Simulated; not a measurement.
# How long does CCSD(T) take for C5H8InP?

C5H8InP has 15 atoms, and is taken here as neutral and with spin multiplicity 1. A run at the CCSD(T)/def2-SVP level (154 basis functions) needed 15 s, on 4 threads of an Intel Xeon 6975P-C (Granite Rapids), building on an earlier run.

Neighbour distances include: In–P 2.80 Å, C–P 1.72 Å, C–C 1.39 to 1.40 Å, In–H 1.74 Å. Single points, run with an electronic-structure code. Settings: no search from other starts. Each run used 4 threads of an Intel Xeon 6975P-C (Granite Rapids).

| Method | Basis | Energy (hartree) | Correlation energy (hartree) | HOMO–LUMO gap (eV) | Dipole (D) | Wall time | Notes |
| --- | --- | --- | --- | --- | --- | --- | --- |
| PBE-D4 | def2-TZVP (290 functions) | −726.46219 | – | 3.25 | – | 2.0 s | core potential; started from an earlier run |
| r²SCAN-D4 | def2-TZVP (290 functions) | −726.79864 | – | 3.58 | 5.40 | 4.3 s | core potential; started from an earlier run; also forces |
| HF | STO-3G (69 functions) | −6211.42016 | – | 11.83 | – | 0.35 s |  |
| CAM-B3LYP-D4 | def2-TZVP (290 functions) | −726.74671 | – | 7.44 | – | 4.2 s | core potential; started from an earlier run |
| PBE0-D4 | def2-TZVP (290 functions) | −726.50903 | – | 5.12 | – | 3.6 s | core potential; started from an earlier run |
| B2PLYP | def2-TZVP (290 functions) | −726.33923 | – | – | – | 6.5 s | 14 frozen orbitals; core potential; started from an earlier run |
| MP2 | def2-TZVP (290 functions) | −725.19565 | −1.22446 | – | – | 5.5 s | 14 frozen orbitals; core potential; started from an earlier run |
| RPA@PBE | def2-TZVP (290 functions) | −725.83161 | −1.94256 | – | – | 7.5 s | 14 frozen orbitals; core potential; started from an earlier run |
| CCSD(T) | def2-SVP (154 functions) | −724.61558 | −0.97931 | – | – | 15 s | 14 frozen orbitals; core potential; started from an earlier run |

No ratio to PBE-D4/def2-TZVP is drawn for the higher levels, because of different settings or a start from an earlier run.

The CCSD(T)/def2-SVP run was launched with `dft run in.yaml --threads 4 --pin off --events-out ev --progress --plain --max-ram 8704MiB`.

Times are wall-clock times, each measured once on a host shared with other jobs, which makes it rough. The program was a development build of December 2026, and later builds may differ in speed. Results belong to these settings; their convergence is not shown here.
